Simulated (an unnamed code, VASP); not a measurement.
# Ga2GeO5: PBE and r²SCAN

The system is a crystal of composition Ga2GeO5. A run at the r²SCAN level (16 atoms, 8×8×4 k mesh) finished in 3.5 min in the unnamed code, on 1 thread of an Intel Xeon at 2.5 GHz (Skylake/Cascade Lake).

Starting cell: 16 atoms, space group Cmcm, edges of 5.291, 5.291 and 9.717 Å, angles of 90°, 90° and 138.9°, 11.18 Å³ per atom. Relaxation of cell and atoms, run with VASP 6.6.1. Settings: plane waves to 520 eV with PAW (Ga_d, Ge_d, O); an 8×8×4 k mesh; no spin polarisation; PBE. Result: relaxed volume 11.19 Å³/atom, gap 2.35 eV.

Another cell: 16 atoms, space group Cmcm, edges of 5.292, 5.292 and 9.717 Å, angles of 90°, 90° and 139°, 11.16 Å³ per atom. Single point with forces and stress, computed with the unnamed code. Settings: plane waves to 500 eV with PAW; an 8×8×4 k mesh; no spin polarisation. r²SCAN took 3.5 min on 1 thread of an Intel Xeon at 2.5 GHz (Skylake/Cascade Lake). Result: gap 3.01 eV, pressure −8.4 GPa, largest force 0.157 eV/Å.

The r²SCAN run was launched with `dft run input.yaml --threads 1 --pin off --max-ram 2560MiB --backend cpu --events-out ev --progress --plain --runs-dir out`.

Each time is the wall time of a single run on a shared host, where other jobs can slow it. The unnamed code was a development build of December 2026, and later builds may differ in speed. Gaps are read on the k mesh, which can miss the band edges. Results belong to these settings; their convergence is not shown here.
